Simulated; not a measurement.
What PBE and PBE0 cost for Ge9H14O

Ge9H14O has 24 atoms, and is taken here as neutral and with spin multiplicity 3, which need not be its ground state. A run at the PBE0/pcseg-2 level (613 basis functions) needed 22 s, on one NVIDIA H100 GPU and 2 threads of an AMD EPYC 7R13 (Zen 3).

Neighbour distances: Ge–Ge 2.44 to 2.48 Å, Ge–O 1.67 Å, Ge–H 1.55 to 1.56 Å. Single points, run with an electronic-structure code. Settings: no search from other starts; density fitting. Hardware for each run: one NVIDIA H100 GPU and 2 threads of an AMD EPYC 7R13 (Zen 3).

Method  Basis                      Energy (hartree)  Dipole (D)  Wall time  Notes
PBE-D4  def2-TZVP (547 functions)  −18773.86857      –           7.0 s      unrestricted; started from an earlier run
PBE0    pcseg-2 (613 functions)    −18929.79105      2.94        22 s       restricted open-shell; scalar-relativistic; also forces

No ratio is drawn from the two times, since the runs differ in settings.

The PBE0/pcseg-2 run was launched with:
    dft run in.yaml --threads 2 --pin off --events-out ev --progress --plain --max-ram 32768MiB --backend cuda --devices 0, --max-vram 18GiB

Times are wall-clock times, each measured once on a shared host, where other jobs can slow it. Other jobs may have used the GPU too. The times of the program are those of a development build of December 2026. Results belong to these settings; their convergence is not shown here.
